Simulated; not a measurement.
# C2H6AlO at 2 levels of theory: results, times and hardware

C2H6AlO has 10 atoms, and is taken here as neutral and with spin multiplicity 2. A run at the r²SCAN-D4/def2-SVP level (90 basis functions) took 5.1 s, on 1 thread of an Arm Neoverse V1. Every run below took under ten seconds.

Neighbour distances include: Al–O 1.64 Å, Al–C 2.10 Å, C–C 1.48 Å, Al–H 1.52 Å. Single points, run with an electronic-structure code. Settings: unrestricted. Each run used 1 thread of an Arm Neoverse V1.
- r²SCAN-D4 (def2-SVP, 90 functions; no search from other starts): 5.1 s; energy −397.15792 hartree
- HF (STO-3G, 30 functions): 0.22 s; energy −391.09258 hartree

No ratio is drawn from the two times, since the runs differ in settings.

The r²SCAN-D4/def2-SVP run was launched with `dft run input.yaml --threads 1 --pin off --max-ram 2610MiB --events-out events.jsonl --progress --plain --runs-dir runs`.

Each time is the wall time of a single run on a shared host, where other jobs can slow it. The program was a development build of December 2026, and later builds may differ in speed. Unless noted, its times include a search for a lower state from other starts. The results hold for the settings shown, and need not be converged.
